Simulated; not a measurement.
# How long does MP2 take for C6H2CaF3O?

C6H2CaF3O (SMILES Fc1cc([O][Ca])cc(F)c1F) has 13 atoms, and is taken here as neutral and with spin multiplicity 2. A run at the MP2/def2-TZVPPD level needed 1.9 min, on 8 threads of an Arm Neoverse V1.

Neighbour distances include: Ca–O 2.02 Å, C–F 1.33 Å, C–O 1.32 Å, C–C 1.38 to 1.40 Å. Single points, run with an electronic-structure code. Settings: def2-TZVPPD; unrestricted. Each one ran with 8 threads of an Arm Neoverse V1.

| Method | Energy (hartree) | Correlation energy (hartree) | Wall time | Notes |
| --- | --- | --- | --- | --- |
| LDA | −1276.13243 | – | 5.9 s |  |
| PBE | −1281.59579 | – | 11 s |  |
| HF | −1278.58592 | – | 2.8 min |  |
| B3LYP | −1282.46972 | – | 28 s |  |
| CAM-B3LYP | −1282.27129 | – | 38 s |  |
| ωB97X-V | −1282.16719 | – | 56 s |  |
| B2PLYP | −1281.90748 | – | 82 s | 15 frozen orbitals |
| MP2 | −1280.65900 | −2.07306 | 1.9 min | 15 frozen orbitals |

No ratio to PBE is drawn for the higher levels, because of searches for a lower state. ⟨S²⟩ of the unrestricted determinant reaches 1.00, against 0.75 for a pure spin state.

The MP2 run was launched with `dft run input.yaml --threads 8 --pin off --max-ram 16384MiB --backend cpu --events-out ev --progress --plain --runs-dir out`.

Times are wall-clock times, each measured once on a shared host, where other jobs can slow it. The times of the program are those of a development build of December 2026. Unless noted, its times include a search for a lower state from other starts. The results hold for the settings shown, and need not be converged.
